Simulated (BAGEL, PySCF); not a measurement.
# The cost of calculations on C5H8

C5H8 (SMILES [CH2][C+]=CCC) has 13 atoms, and is taken here with a charge of +1 and with spin multiplicity 2. A run at the ωB97X-D3(BJ)/ma-def2-TZVP level (223 basis functions) took 24 s in PySCF, on 1 thread of an Intel Xeon Platinum 8275CL. Every run below took under a minute.

Neighbour distances: C–C 1.31 to 1.52 Å, C–H 1.10 to 1.12 Å. Single point, run with PySCF 2.14.0 (with in-house routines). Settings: ma-def2-TZVP (223 functions); unrestricted; density fitting; continuum solvent, dimethylsulfoxide. ωB97X-D3(BJ) took 24 s on 1 thread of an Intel Xeon Platinum 8275CL. Result: energy −195.21885 hartree.

Another geometry was used too. Neighbour distances: C–C 1.30 to 1.52 Å, C–H 1.09 to 1.10 Å. Single point, run with BAGEL 1.2.2. Settings: 6-311++G(3df,3pd) (339 functions); restricted open-shell; density fitting with qzvpp-jkfit. HF took 17 s on 1 thread of an Intel Xeon at 2.3 GHz. Result: energy −193.69919 hartree.

Each time is the wall time of a single run on a shared host, where other jobs can slow it. The results hold for the settings shown, and need not be converged.
